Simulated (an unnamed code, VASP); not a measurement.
# Timings for Hf7B14: r²SCAN

The system is a slab of composition Hf7B14. A relaxation of the atoms at the r²SCAN+rVV10 level (21 atoms, 9×7×1 k mesh) finished in 26 min in the unnamed code, on 4 threads of an AMD EPYC (Zen 3).

Starting cell: 21 atoms, edges of 3.466, 5.430 and 23.405 Å, angles of 90°. Relaxation of the atoms, run with the unnamed code. Settings: plane waves to 500 eV with PAW (an earlier set); a 9×7×1 k mesh; no spin polarisation. r²SCAN+rVV10 took 26 min on 4 threads of an AMD EPYC (Zen 3). Result: no gap.

Another structure of this composition, at the start: 21 atoms, edges of 3.454, 5.411 and 23.373 Å, angles of 90°. Relaxation of the atoms, computed with VASP 6.6.1. Settings: plane waves to 450 eV with PAW (B, Hf_pv); an 8×5×1 k mesh; no spin polarisation; PBEsol. Result: no gap.

The r²SCAN+rVV10 run was launched with `dft run input.yaml --threads 4 --pin off --max-ram 12288MiB --backend cpu --events-out ev --progress --plain --runs-dir out`.

Times are wall-clock times, each measured once on a host shared with other jobs, which makes it rough. The times of the unnamed code are those of a development build of December 2026. Results belong to these settings; their convergence is not shown here.
